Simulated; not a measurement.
# Timings for Li4BrF3: PBE and r²SCAN

The system is a crystal of composition Li4BrF3. A run at the r²SCAN level (16 atoms, 4×4×4 k mesh) took 24 s, on 1 thread of an Intel Xeon 6975P-C (Granite Rapids).

Cell: 16 atoms, space group Pmn2_1, edges of 6.788, 5.871 and 5.349 Å, angles of 90°, 13.32 Å³ per atom. Single points, computed with an electronic-structure code. Settings: a 4×4×4 k mesh; no spin polarisation. Hardware for each run: 1 thread of an Intel Xeon 6975P-C (Granite Rapids).

| Method | Basis | Gap (eV) | Pressure (GPa) | Largest force (eV/Å) | Wall time | Notes |
| --- | --- | --- | --- | --- | --- | --- |
| PBE | PAW, 420 eV | 5.78 | – | – | 28 s | started from an earlier run; also analysis of states |
| r²SCAN | PAW, 500 eV | 6.44 | −1.7 | 0.059 | 24 s | also forces and stress |

No cost ratio is given, since the runs differ in settings.

The r²SCAN run was launched with `dft run input.yaml --threads 1 --pin off --max-ram 2560MiB --backend cpu --events-out ev --progress --plain --runs-dir out`.

Each time is the wall time of a single run on a shared host, where other jobs can slow it. The times of the program are those of a development build of December 2026. Gaps are read on the k mesh, which can miss the band edges. Results belong to these settings; their convergence is not shown here.
